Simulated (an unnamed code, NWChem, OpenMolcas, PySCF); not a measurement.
# GeSiH3OCl at 16 levels of theory: results, times and hardware

GeSiH3OCl (SMILES Cl[SiH]1[O][GeH2]1) has 7 atoms, and is taken here as neutral and with spin multiplicity 1. A run at the CCSD(T)/def2-TZVPP level (205 basis functions) finished in 58 s in the unnamed code, on 2 threads of an Intel Xeon Platinum 8581C (Emerald Rapids).

Neighbour distances include: Ge–Si 2.25 Å, Ge–O 1.90 Å, Si–Cl 2.04 Å, Si–O 1.63 Å. Single points, run with the unnamed code. Each run used 2 threads of an Intel Xeon Platinum 8581C (Emerald Rapids).

| Method | Basis | Energy (hartree) | Correlation energy (hartree) | HOMO–LUMO gap (eV) | Dipole (D) | Wall time | Notes |
| --- | --- | --- | --- | --- | --- | --- | --- |
| LDA | def2-TZVPP (205 functions) | −2897.49999 | – | 3.92 | – | 1.1 s |  |
| revPBE-D4 | def2-TZVPP (205 functions) | −2903.53462 | – | 4.02 | – | 1.6 s |  |
| B97M-V | def2-TZVPP (205 functions) | −2903.24749 | – | 4.42 | – | 5.5 s |  |
| r²SCAN-D4 | def2-TZVPP (205 functions) | −2903.75103 | – | 4.42 | 1.81 | 3.4 s | also forces |
| HSE06-D4 | def2-TZVPP (205 functions) | −2903.21981 | – | 5.12 | – | 3.1 s |  |
| PBE0-D4 | def2-TZVPP (205 functions) | −2903.23701 | – | 5.88 | – | 2.6 s |  |
| ωB97X-V | def2-TZVPP (205 functions) | −2903.51531 | – | 10.12 | – | 6.5 s |  |
| PBE-QIDH | def2-TZVPP (205 functions) | −2902.72531 | – | – | – | 4.7 s | 20 frozen orbitals |
| MP2 | def2-QZVPP (376 functions) | −2901.70282 | −1.10765 | – | – | 17 s | 20 frozen orbitals |
| RPA@PBE | def2-TZVPP (205 functions) | −2901.73125 | −1.27786 | – | – | 3.6 s | 20 frozen orbitals |
| CCSD(T) | def2-TZVPP (205 functions) | −2901.38635 | −0.85901 | – | – | 58 s | 20 frozen orbitals |

At the same numerical settings on the same kind of machine, PBE-QIDH/def2-TZVPP took about 4.5 times as long as LDA/def2-TZVPP, RPA@PBE/def2-TZVPP about 3.4 times and CCSD(T)/def2-TZVPP about 55 times. No ratio to LDA/def2-TZVPP is drawn for r²SCAN-D4/def2-TZVPP or MP2/def2-QZVPP, since the runs differ in settings.

Neighbour distances include: Ge–Si 2.25 Å, Ge–O 1.90 Å, Si–Cl 2.04 Å, Si–O 1.63 Å. Single points, computed with PySCF 2.14.0. Settings: 6-31G* (88 functions). Hardware for each run: 1 thread of an Intel Xeon at 2.7 GHz.

| Method | Energy (hartree) | Correlation energy (hartree) | HOMO–LUMO gap (eV) | Dipole (D) | Notes |
| --- | --- | --- | --- | --- | --- |
| PBE | −2902.71569 | – | 3.97 | 1.97 |  |
| r²SCAN | −2903.34544 | – | 4.41 | 2.13 |  |
| PBE0 | −2902.83470 | – | 5.87 | 2.28 |  |
| B2PLYP | −2902.72940 | – | – | – | 20 frozen orbitals |
| CCSD(T) | −2900.79663 | −0.67260 | – | – | 20 frozen orbitals |

The geometry is the same as just above. Single points, run with OpenMolcas 26.06. Settings: 6-31G* (88 functions). Each one ran with 1 thread of an AMD EPYC 7R43 (Zen 3).

| Method | Energy (hartree) | Correlation energy (hartree) | HOMO–LUMO gap (eV) | Dipole (D) | Notes |
| --- | --- | --- | --- | --- | --- |
| PBE | −2902.71568 | – | 3.97 | 1.97 | also forces |
| r²SCAN | −2903.34526 | – | 4.41 | 2.13 | also forces |
| HF | −2900.12403 | – | 11.51 | 2.90 | also forces |
| PBE0 | −2902.83470 | – | 5.87 | 2.28 | also forces |
| B2PLYP | −2902.72939 | – | – | – | 20 frozen orbitals |
| MP2 | −2900.75963 | −0.63560 | – | – | 20 frozen orbitals |
| CCSD(T) | −2900.79663 | −0.67260 | – | – | 20 frozen orbitals |

MP2 gives 94 % of the correlation energy of CCSD(T).

The geometry is the same as just above. Single points, computed with NWChem 7.3.0. Settings: 6-31G* (88 functions). Each one ran with 1 thread of an Intel Xeon Platinum 8488C (Sapphire Rapids).

| Method | Energy (hartree) | Correlation energy (hartree) | HOMO–LUMO gap (eV) | Dipole (D) | Notes |
| --- | --- | --- | --- | --- | --- |
| HF | −2900.12403 | – | 11.51 | 2.90 | also forces |
| PBE0 | −2902.83470 | – | – | – | also forces |
| MP2 | −2900.75963 | −0.63560 | – | – | 20 frozen orbitals; also forces |
| CCSD(T) | −2900.79663 | −0.67260 | – | – | 20 frozen orbitals |

No ratio to HF is drawn for PBE0, MP2 or CCSD(T), since the runs differ in settings. MP2 gives 94 % of the correlation energy of CCSD(T).

The CCSD(T)/def2-TZVPP run was launched with `dft run in.yaml --threads 2 --pin off --events-out ev --progress --plain --max-ram 4352MiB`.

Each time is the wall time of a single run on a shared host, where other jobs can slow it. The unnamed code was a development build of December 2026, and later builds may differ in speed. Unless noted, its times include a search for a lower state from other starts. Results belong to these settings; their convergence is not shown here.
